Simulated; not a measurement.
# InGaNHF at 3 levels of theory: results, times and hardware

InGaNHF has 5 atoms, and is taken here with a charge of +1 and with spin multiplicity 1. A run at the CCSD(T)/def2-SVP level (91 basis functions) needed 20 s, on 1 thread of an Intel Xeon at 2.5 GHz (Skylake/Cascade Lake). Every run below took under a minute.

Neighbour distances: In–N 2.50 Å, Ga–N 2.17 Å, N–F 1.48 Å, N–H 1.03 Å. Single points, run with an electronic-structure code. Settings: core potential. Each run used 1 thread of an Intel Xeon at 2.5 GHz (Skylake/Cascade Lake).

| Method | Basis | Energy (hartree) | Correlation energy (hartree) | Wall time | Notes |
| --- | --- | --- | --- | --- | --- |
| MP2 | def2-TZVPP (174 functions) | −2267.67471 | −0.91130 | 16 s | 15 frozen orbitals |
| CCSD(T) | def2-SVP (91 functions) | −2266.95660 | −0.63810 | 20 s | 15 frozen orbitals |

No ratio is drawn from the two times, since the runs differ in settings.

Another geometry was used too. Neighbour distances: In–N 2.53 Å, Ga–N 2.26 Å, N–F 1.49 Å, N–H 1.02 Å. Single point, computed with an electronic-structure code. Settings: def2-SVP (91 functions); no search from other starts; core potential. r²SCAN-D4 took 4.8 s on 1 thread of an Intel Xeon at 2.5 GHz (Skylake/Cascade Lake). Result: energy −2269.54466 hartree, HOMO–LUMO gap 3.88 eV.

The CCSD(T)/def2-SVP run was launched with `dft run input.yaml --threads 1 --pin off --max-ram 2610MiB --events-out events.jsonl --progress --plain --runs-dir runs`.

Each time is the wall time of a single run on a shared host, where other jobs can slow it. The times of the program are those of a development build of December 2026. Unless noted, its times include a search for a lower state from other starts. The results hold for the settings shown, and need not be converged.
